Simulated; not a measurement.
How long does CCSD(T) take for InHSF2?

InHSF2 has 5 atoms, and is taken here with a charge of +1 and with spin multiplicity 2. A run at the CCSD(T)/def2-TZVPP level (168 basis functions) took 2.1 min, on 4 threads of an Arm Neoverse V2. Every run below took under five minutes.

Neighbour distances: In–S 2.34 Å, In–F 1.93 Å, S–H 1.35 Å. Single points, run with an electronic-structure code. Settings: unrestricted; core potential. Each run used 4 threads of an Arm Neoverse V2.

Method     Basis                       Energy (hartree)  Correlation energy (hartree)  Wall time  Notes
PBE-D4     def2-TZVPP (168 functions)  −788.06941        –                             7.0 s
r²SCAN-D4  def2-TZVPP (168 functions)  −788.38247        –                             10 s
B3LYP-D4   def2-TZVPP (168 functions)  −788.50148        –                             6.0 s
PBE0-D4    def2-TZVPP (168 functions)  −788.08629        –                             3.1 s
ωB97M-V    def2-TZVPP (168 functions)  −788.29135        –                             8.5 s
B2PLYP     def2-TZVPP (168 functions)  −787.97217        –                             7.0 s      11 frozen orbitals
MP2        def2-QZVPP (296 functions)  −787.22824        −1.16565                      16 s       11 frozen orbitals
CCSD(T)    def2-TZVPP (168 functions)  −786.99705        −0.95854                      2.1 min    11 frozen orbitals

No ratio to PBE-D4/def2-TZVPP is drawn for the higher levels, because of different settings or searches for a lower state.

The CCSD(T)/def2-TZVPP run was launched with:
    dft run in.yaml --threads 4 --pin off --events-out ev --progress --plain --max-ram 10444MiB

Times are wall-clock times, each measured once on a host shared with other jobs, which makes it rough. The program was a development build of December 2026, and later builds may differ in speed. Unless noted, its times include a search for a lower state from other starts. The results hold for the settings shown, and need not be converged.
